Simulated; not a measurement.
# How long does r²SCAN take for Cs2ZrF6?

The system is a crystal of composition Cs2ZrF6. A relaxation of cell and atoms at the r²SCAN+rVV10 level (9 atoms, 6×6×4 k mesh) needed 49 s, on 4 threads of an Arm Neoverse V1. Every run below took under a minute.

Starting cell: 9 atoms, space group P-31m, edges of 6.697, 6.697 and 5.243 Å, angles of 90°, 90° and 120°, 22.63 Å³ per atom. Relaxation of cell and atoms, computed with an electronic-structure code. Settings: plane waves to 500 eV with PAW; a 6×6×4 k mesh; no spin polarisation. r²SCAN+rVV10 took 49 s on 4 threads of an Arm Neoverse V1. Result: relaxed volume 22.26 Å³/atom, gap 7.26 eV.

Starting cell: 9 atoms, space group P-31m, edges of 5.992, 5.992 and 5.607 Å, angles of 90°, 90° and 120°, 19.37 Å³ per atom. Relaxation of cell and atoms, run with an electronic-structure code. Settings: plane waves to 420 eV with PAW; a 3×3×4 k mesh; no spin polarisation. PBE took 28 s on 1 thread of an Intel Xeon 6975P-C (Granite Rapids). Result: relaxed volume 24.23 Å³/atom, gap 6.71 eV.

The r²SCAN+rVV10 run was launched with `dft run input.yaml --threads 4 --pin off --max-ram 4608MiB --backend cpu --events-out ev --progress --plain --runs-dir out`.

Times are wall-clock times, each measured once on a shared host, where other jobs can slow it. The program was a development build of December 2026, and later builds may differ in speed. Gaps are read on the k mesh, which can miss the band edges. The results hold for the settings shown, and need not be converged.
